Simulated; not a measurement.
Timings for C3H9ClSi: PBE, CCSD(T) and more

C3H9ClSi (SMILES C[SiH](C)CCl) has 14 atoms, and is taken here as neutral and with spin multiplicity 1. A run at the CCSD(T)/def2-TZVPP level (303 basis functions) needed 6.0 min, on 4 threads of an Intel Xeon at 2.6 GHz. Every run below took under ten minutes.

Neighbour distances: C–Cl 1.79 Å, Si–C 1.87 to 1.89 Å, Si–H 1.49 Å, C–H 1.09 Å. Single points, computed with an electronic-structure code. Each one ran with 4 threads of an Intel Xeon at 2.6 GHz.

Method     Basis                       Energy (hartree)  Correlation energy (hartree)  HOMO–LUMO gap (eV)  Dipole (D)  Wall time  Notes
PBE-D4     def2-TZVPP (303 functions)  −869.02181        –                             5.96                1.27        3.4 s      also forces
r²SCAN-D4  def2-TZVPP (303 functions)  −869.39652        –                             6.56                1.38        4.9 s      also forces
PBE0-D4    def2-TZVPP (303 functions)  −869.11295        –                             8.32                –           3.9 s
ωB97M-V    def2-TZVPP (303 functions)  −869.40588        –                             12.39               1.36        12 s       also forces
ωB97X-V    def2-TZVPP (303 functions)  −869.38196        –                             12.84               –           9.0 s
B2PLYP     def2-TZVPP (303 functions)  −869.15592        –                             –                   –           6.5 s      13 frozen orbitals
MP2        def2-QZVPP (581 functions)  −868.31147        −0.91154                      –                   –           28 s       13 frozen orbitals
CCSD(T)    def2-TZVPP (303 functions)  −868.32530        −0.95282                      –                   –           6.0 min    13 frozen orbitals

On like hardware and at like settings, r²SCAN-D4/def2-TZVPP took about 1.5 times as long as PBE-D4/def2-TZVPP, and ωB97M-V/def2-TZVPP about 3.6 times. No ratio to PBE-D4/def2-TZVPP is drawn for the other higher levels, since the runs differ in settings.

The CCSD(T)/def2-TZVPP run was launched with:
    dft run in.yaml --threads 4 --pin off --events-out ev --progress --plain --max-ram 10444MiB

Each time is the wall time of a single run on a host shared with other jobs, which makes it rough. The program was a development build of December 2026, and later builds may differ in speed. Unless noted, its times include a search for a lower state from other starts. The results hold for the settings shown, and need not be converged.
